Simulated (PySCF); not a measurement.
# C6H8 at 2 levels of theory: results, times and hardware

C6H8 (SMILES C#CC(=C)CC) has 14 atoms, and is taken here as neutral and with spin multiplicity 1. An NMR calculation at the PBE0/pcSseg-1 level (142 basis functions) took 18 s in PySCF, on 1 thread of an Intel Xeon at 2.6 GHz. Every run below took under a minute.

Neighbour distances: C–C 1.20 to 1.53 Å, C–H 1.05 to 1.09 Å. NMR calculations, run with PySCF 2.14.0 (with in-house routines). Settings: pcSseg-1 (142 functions); density fitting. Each one ran with 1 thread of an Intel Xeon at 2.6 GHz.

| Method | Mean C shielding (ppm) | Mean H shielding (ppm) | HOMO–LUMO gap (eV) | Wall time | Notes |
| --- | --- | --- | --- | --- | --- |
| OLYP | 103.3 | 28.96 | 4.34 | 20 s |  |
| PBE0 | 103.2 | 28.93 | 6.31 | 18 s | also field gradients and fields on a grid |

No cost ratio is given, since the runs differ in settings.

Each time is the wall time of a single run on a host shared with other jobs, which makes it rough. The results hold for the settings shown, and need not be converged.
